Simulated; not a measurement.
# Cd35PS36 at 3 levels of theory: results, times and hardware

The system is a supercell of composition Cd35PS36 with a charge of +2 per cell. A run at the HSE06 level (72 atoms, 1×1×1 shifted k mesh) took 2.7 min, on one NVIDIA H100 GPU and 4 threads of an AMD EPYC 7R13 (Zen 3), building on an earlier run. Every run below took under five minutes.

Cell: 72 atoms, edges of 12.492, 12.492 and 13.535 Å, angles of 90°, 90° and 120°, 25.40 Å³ per atom. Single points with forces, run with an electronic-structure code. Settings: a 1×1×1 shifted k mesh; spin-polarised; total moment held. Each run used one NVIDIA H100 GPU and 4 threads of an AMD EPYC 7R13 (Zen 3).

| Method | Basis | Gap (eV) | Largest force (eV/Å) | Net moment (μB) | Wall time | Notes |
| --- | --- | --- | --- | --- | --- | --- |
| PBE | PAW (an earlier set), 420 eV | 0.41 | 0.031 | 1.00 | 26 s | started from an earlier run |
| r²SCAN | PAW (an earlier set), 500 eV | 0.75 | 0.217 | 1.00 | 28 s |  |
| HSE06 | PAW (an earlier set), 420 eV | – | 0.369 | – | 2.7 min | started from an earlier run; also populations, field gradients and analysis of states |

No ratio to PBE is drawn for r²SCAN or HSE06, since the runs differ in settings. At one k point in this cell, the results of HSE06 may be off.

Each time is the wall time of a single run on a shared host, where other jobs can slow it. Other jobs may have used the GPU too. The times of the program are those of a development build of December 2026. With spin, its times can include a search for a lower state. Gaps lie between the cell's highest filled and lowest empty level on the k mesh. The results hold for the settings shown, and need not be converged.
